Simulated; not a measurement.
# What PBE and r²SCAN cost for MnB2H8

The system is a periodic cell of composition MnB2H8. A run at the r²SCAN level (22 atoms, 5×5×5 k mesh) took 3.1 min, on 1 thread of an Arm Neoverse V2. Every run below took under five minutes.

Cell: 22 atoms, space group P-4n2, edges of 5.553, 5.553 and 6.073 Å, angles of 90°, 8.51 Å³ per atom. Single points with forces, stress, populations and field gradients, computed with an electronic-structure code. Settings: a 5×5×5 k mesh; spin-polarised. Each run used 1 thread of an Arm Neoverse V2.
- PBE+U (plane waves to 420 eV with PAW; U = 4.9 eV on Mn; also fields on a grid): 80 s; gap 4.98 eV, pressure 0.8 GPa, largest force 0.182 eV/Å
- r²SCAN (plane waves to 500 eV with PAW): 3.1 min; gap 3.70 eV, pressure −2.0 GPa, largest force 0.144 eV/Å

No ratio is drawn from the two times, since the runs differ in settings.

The r²SCAN run was launched with `dft run input.yaml --threads 1 --pin off --max-ram 3072MiB --backend cpu --events-out ev --progress --plain --runs-dir out`.

Each time is the wall time of a single run on a shared host, where other jobs can slow it. The program was a development build of December 2026, and later builds may differ in speed. With spin, its times can include a search for a lower state. Gaps are read on the k mesh, which can miss the band edges. Results belong to these settings; their convergence is not shown here.
